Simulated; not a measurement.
# CH2AlF at 4 levels of theory: results, times and hardware

CH2AlF (SMILES [CH2-][Al][F]) has 5 atoms, and is taken here with a charge of −1 and with spin multiplicity 2. A run at the CCSD(T)/def2-SVPD level (83 basis functions) finished in 16 s, on 1 thread of an Arm Neoverse V1. Every run below took under a minute.

Neighbour distances: Al–F 1.75 Å, Al–C 1.90 Å, C–H 1.10 to 1.11 Å. Single points, computed with an electronic-structure code. Settings: unrestricted. Each one ran with 1 thread of an Arm Neoverse V1.
- PBE0 (def2-TZVPD, 138 functions; also forces): 7.5 s; energy −381.41900 hartree
- MP2 (def2-TZVPPD, 159 functions; 7 frozen orbitals): 13 s; energy −380.95236 hartree, correlation energy −0.47846 hartree
- CCSD(T) (def2-SVPD, 83 functions; 7 frozen orbitals): 16 s; energy −380.66681 hartree, correlation energy −0.44087 hartree

No ratio to PBE0/def2-TZVPD is drawn for MP2/def2-TZVPPD or CCSD(T)/def2-SVPD, since the runs differ in settings. ⟨S²⟩ of the unrestricted determinant reaches 1.16, against 0.75 for a pure spin state. The T1 diagnostic reaches 0.079, so coupled cluster is less dependable here than usual.

Another geometry was used too. Neighbour distances: Al–F 1.77 Å, Al–C 1.93 Å, C–H 1.12 Å. Single point, run with an electronic-structure code. Settings: def2-SVPD (83 functions); unrestricted; no search from other starts. r²SCAN-D4 took 3.6 s on 1 thread of an Arm Neoverse V1. Result: energy −381.34196 hartree.

The CCSD(T)/def2-SVPD run was launched with `dft run input.yaml --threads 1 --pin off --max-ram 2610MiB --events-out events.jsonl --progress --plain --runs-dir runs`.

Each time is the wall time of a single run on a host shared with other jobs, which makes it rough. The program was a development build of December 2026, and later builds may differ in speed. Unless noted, its times include a search for a lower state from other starts. The results hold for the settings shown, and need not be converged.
